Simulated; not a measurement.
# What PBEsol and HSE06 cost for Na15AgCl16

The system is a periodic cell of composition Na15AgCl16. A run at the HSE06 level (64 atoms, 1×1×1 k mesh) needed 14 s, on one NVIDIA GB200 GPU and 8 threads of an Arm Neoverse V2.

Cell: 64 atoms, space group Cmmm, edges of 11.179 Å, angles of 90°, 21.83 Å³ per atom. Single point with forces, populations and analysis of states, computed with an electronic-structure code. Settings: plane waves to 420 eV with PAW; a 1×1×1 k mesh; no spin polarisation. HSE06 took 14 s on one NVIDIA GB200 GPU and 8 threads of an Arm Neoverse V2. Result: gap 5.24 eV, largest force 0.213 eV/Å.

Starting cell: 64 atoms, space group P1, edges of 11.182 Å, angles of 90°, 21.84 Å³ per atom. Relaxation of the atoms and part of the cell, computed with an electronic-structure code. Further output: populations. Settings: plane waves to 420 eV with PAW; a 1×1×1 shifted k mesh; no spin polarisation; symmetry off. PBEsol took 4.3 s on one NVIDIA GB200 GPU and 8 threads of an Arm Neoverse V2. Result: relaxed volume 21.83 Å³/atom, gap 3.94 eV.

The HSE06 run was launched with `dft run in.yaml --threads 8 --pin off --max-ram 118750MiB --runs-dir r --events-out ev --progress --plain --backend cuda --devices 0, --max-vram 170GiB`.

Times are wall-clock times, each measured once on a host shared with other jobs, which makes it rough. Other jobs may have used the GPU too. The program was a development build of December 2026, and later builds may differ in speed. Gaps are read on the k mesh, which can miss the band edges. Results belong to these settings; their convergence is not shown here.
